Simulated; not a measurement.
# Timings for BSiH2Cl3: r²SCAN, CCSD(T) and more

BSiH2Cl3 (SMILES ClB[SiH](Cl)Cl) has 7 atoms, and is taken here as neutral and with spin multiplicity 1. A run at the CCSD(T)/def2-SVP level (96 basis functions) took 5.1 s, on 2 threads of an Arm Neoverse V1. Every run below took under a minute.

Neighbour distances include: Si–Cl 2.07 Å, B–Cl 1.74 Å, B–Si 2.01 Å, Si–H 1.49 Å. Single points, computed with an electronic-structure code. Each run used 2 threads of an Arm Neoverse V1.
- PBE0 (def2-TZVPD, 236 functions; also forces): 13 s; energy −1695.71807 hartree, HOMO–LUMO gap 5.42 eV, dipole 1.16 D
- MP2 (def2-TZVPP, 227 functions; 21 frozen orbitals): 6.0 s; energy −1694.24372 hartree, correlation energy −0.77435 hartree
- CCSD(T) (def2-SVP, 96 functions; 21 frozen orbitals): 5.1 s; energy −1693.50202 hartree, correlation energy −0.63962 hartree

No ratio to PBE0/def2-TZVPD is drawn for MP2/def2-TZVPP or CCSD(T)/def2-SVP, since the runs differ in settings.

Another geometry was used too. Neighbour distances include: Si–Cl 2.04 Å, B–Cl 1.69 Å, B–Si 1.98 Å, Si–H 1.46 Å. Single point, run with an electronic-structure code. Settings: def2-SVP (96 functions); no search from other starts. r²SCAN-D4 took 2.0 s on 2 threads of an Arm Neoverse V1. Result: energy −1695.58819 hartree, HOMO–LUMO gap 3.72 eV.

The CCSD(T)/def2-SVP run was launched with `dft run input.yaml --threads 2 --pin off --max-ram 5220MiB --events-out events.jsonl --progress --plain --runs-dir runs`.

Times are wall-clock times, each measured once on a shared host, where other jobs can slow it. The times of the program are those of a development build of December 2026. Unless noted, its times include a search for a lower state from other starts. The results hold for the settings shown, and need not be converged.
